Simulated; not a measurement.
# The cost of calculations on Na4H5

Na4H5 has 9 atoms, and is taken here with a charge of −1 and with spin multiplicity 1. A run at the PBE0-D4/def2-TZVPD level (185 basis functions) needed 3.6 s, on 4 threads of an Arm Neoverse V1, building on an earlier run.

Neighbour distances: Na–Na 2.94 to 3.90 Å, Na–H 2.04 to 2.23 Å. No bond of normal length joins Na4H3, H and H, which come within 0.78 Å. Single points, run with an electronic-structure code. Settings: def2-TZVPD (185 functions); no search from other starts; started from an earlier run. Each one ran with 4 threads of an Arm Neoverse V1.

| Method | Energy (hartree) | HOMO–LUMO gap (eV) | Wall time |
| --- | --- | --- | --- |
| PBE-D4 | −651.67728 | 0.59 | 2.7 s |
| PBE0-D4 | −651.73738 | 1.38 | 3.6 s |

No ratio is drawn from the two times, because of a start from an earlier run. The highest filled level lies above zero in at least one run, where the extra charge is then held only by the finite basis.

The PBE0-D4 run was launched with `dft run in.yaml --threads 4 --pin off --events-out ev --progress --plain --max-ram 3916MiB`.

Times are wall-clock times, each measured once on a host shared with other jobs, which makes it rough. The times of the program are those of a development build of December 2026. The results hold for the settings shown, and need not be converged.
